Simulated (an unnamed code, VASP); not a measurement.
# The cost of calculations on C36O8

The system is a slab of composition C36O8. A run at the HSE06 level (44 atoms, 3×3×1 k mesh) took 3.6 min in the unnamed code, on 4 threads of an Intel Xeon Platinum 8259CL (Cascade Lake).

Cell: 44 atoms, edges of 5.044, 5.044 and 23.634 Å, angles of 90°. Single points, computed with the unnamed code. Settings: no spin polarisation. Hardware for each run: 4 threads of an Intel Xeon Platinum 8259CL (Cascade Lake).

| Method | Basis | k mesh | Gap (eV) | Wall time |
| --- | --- | --- | --- | --- |
| r²SCAN | PAW, 500 eV | 4×4×1 | 2.32 | 74 s |
| HSE06 | PAW, 420 eV | 3×3×1 | 3.51 | 3.6 min |

No ratio is drawn from the two times, since the runs differ in settings.

The cell is the same as above. Single point with forces and stress, computed with VASP 6.6.1. Settings: plane waves to 580 eV with PAW (C, O); a 4×4×1 k mesh; no spin polarisation; r²SCAN on one NVIDIA H100 GPU and 1 MPI rank on an AMD EPYC 7R13 (Zen 3). Result: gap 2.28 eV, largest force 0.164 eV/Å.

The HSE06 run was launched with `dft run input.yaml --threads 4 --pin off --max-ram 11776MiB --backend cpu --events-out ev --progress --plain --runs-dir out`.

Times are wall-clock times, each measured once on a shared host, where other jobs can slow it. The unnamed code was a development build of December 2026, and later builds may differ in speed. Gaps lie between the cell's highest filled and lowest empty level on the k mesh. Results belong to these settings; their convergence is not shown here.
